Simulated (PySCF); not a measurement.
# How long does PBE0 take for C3H3GdO2?

C3H3GdO2 has 9 atoms, and is taken here with a charge of +2 and with spin multiplicity 1. A run at the PBE0 level (118 basis functions) finished in 5.7 s in PySCF, on 2 threads of an Intel Xeon 6975P-C (Granite Rapids), building on an earlier run. Every run below took under ten seconds.

Neighbour distances include: Gd–O 2.08 Å, Gd–C 3.17 Å, C–O 1.32 Å, C–C 1.40 Å. Single points with forces, run with PySCF 2.14.0. Settings: Gd lcecp-1-SVP with ECP53, O def2-SVP, C def2-SVP, H def2-SVP (118 functions); density fitting; 7 f electrons in the core, outside the multiplicity; started from an earlier run. Each run used 2 threads of an Intel Xeon 6975P-C (Granite Rapids).

| Method | Energy (hartree) | HOMO–LUMO gap (eV) | Wall time |
| --- | --- | --- | --- |
| BP86 | −301.77489 | 2.67 | 6.1 s |
| M06-L | −301.69212 | 2.99 | 9.5 s |
| CAM-B3LYP | −301.56225 | 6.62 | 7.3 s |
| PBE0 | −301.41090 | 4.47 | 5.7 s |

No ratio to BP86 is drawn for M06-L, CAM-B3LYP or PBE0, because of a start from an earlier run.

The PBE0 run was launched with `OMP_NUM_THREADS=2 python run.py`.

Times are wall-clock times, each measured once on a host shared with other jobs, which makes it rough. The results hold for the settings shown, and need not be converged.
